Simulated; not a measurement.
# How long does PBE0 take for C3H7FSn?

C3H7FSn (SMILES CC[CH2][Sn][F]) has 12 atoms, and is taken here as neutral and with spin multiplicity 3, which need not be its ground state. A run at the PBE0/def2-SVPD level (171 basis functions) finished in 9.9 s, on 2 threads of an Arm Neoverse V1. Every run below took under a minute.

Neighbour distances: Sn–F 1.97 Å, Sn–C 2.21 Å, C–C 1.52 Å, C–H 1.10 to 1.11 Å. Single point, run with an electronic-structure code. Settings: def2-SVPD (171 functions); unrestricted; core potential. PBE0 took 9.9 s on 2 threads of an Arm Neoverse V1. Result: energy −432.24686 hartree.

Another geometry was used too. Neighbour distances: Sn–F 2.06 Å, Sn–C 2.30 Å, C–C 1.52 to 1.53 Å, C–H 1.09 to 1.10 Å. Single point, run with an electronic-structure code. Settings: def2-SVP (117 functions); unrestricted; no search from other starts; core potential. r²SCAN-D4 took 5.4 s on 2 threads of an Arm Neoverse V1. Result: energy −432.42219 hartree.

The PBE0/def2-SVPD run was launched with `dft run input.yaml --threads 2 --pin off --max-ram 5220MiB --events-out events.jsonl --progress --plain --runs-dir runs`.

Times are wall-clock times, each measured once on a shared host, where other jobs can slow it. The program was a development build of December 2026, and later builds may differ in speed. Unless noted, its times include a search for a lower state from other starts. Results belong to these settings; their convergence is not shown here.
